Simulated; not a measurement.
How long does CCSD(T) take for GeSiH4F?

GeSiH4F (SMILES F[SiH2][GeH2]) has 7 atoms, and is taken here as neutral and with spin multiplicity 2. A run at the CCSD(T)/def2-SVP level (84 basis functions) needed 11 s, on 1 thread of an Intel Xeon 6975P-C (Granite Rapids).

Neighbour distances: Ge–Si 2.37 Å, Si–F 1.63 Å, Ge–H 1.54 Å, Si–H 1.49 Å. Single points, run with an electronic-structure code. Settings: unrestricted. Each run used 1 thread of an Intel Xeon 6975P-C (Granite Rapids).

Method   Basis                       Energy (hartree)  Correlation energy (hartree)  Dipole (D)  Wall time  Notes
PBE0     def2-TZVPD (173 functions)  −2468.33280       –                             1.36        7.2 s      also forces
MP2      def2-TZVPP (177 functions)  −2466.76857       −0.61288                      –           4.5 s      15 frozen orbitals
CCSD(T)  def2-SVP (84 functions)     −2466.19170       −0.53885                      –           11 s       15 frozen orbitals

No ratio to PBE0/def2-TZVPD is drawn for MP2/def2-TZVPP or CCSD(T)/def2-SVP, since the runs differ in settings.

Another geometry was used too. Neighbour distances: Ge–Si 2.37 Å, Si–F 1.61 Å, Ge–H 1.55 to 1.56 Å, Si–H 1.46 Å. Single point, computed with an electronic-structure code. Settings: def2-SVP (84 functions); unrestricted; no search from other starts. r²SCAN-D4 took 1.9 s on 1 thread of an Intel Xeon 6975P-C (Granite Rapids). Result: energy −2468.23484 hartree.

The CCSD(T)/def2-SVP run was launched with:
    dft run input.yaml --threads 1 --pin off --max-ram 2610MiB --events-out events.jsonl --progress --plain --runs-dir runs

Each time is the wall time of a single run on a host shared with other jobs, which makes it rough. The times of the program are those of a development build of December 2026. Unless noted, its times include a search for a lower state from other starts. Results belong to these settings; their convergence is not shown here.
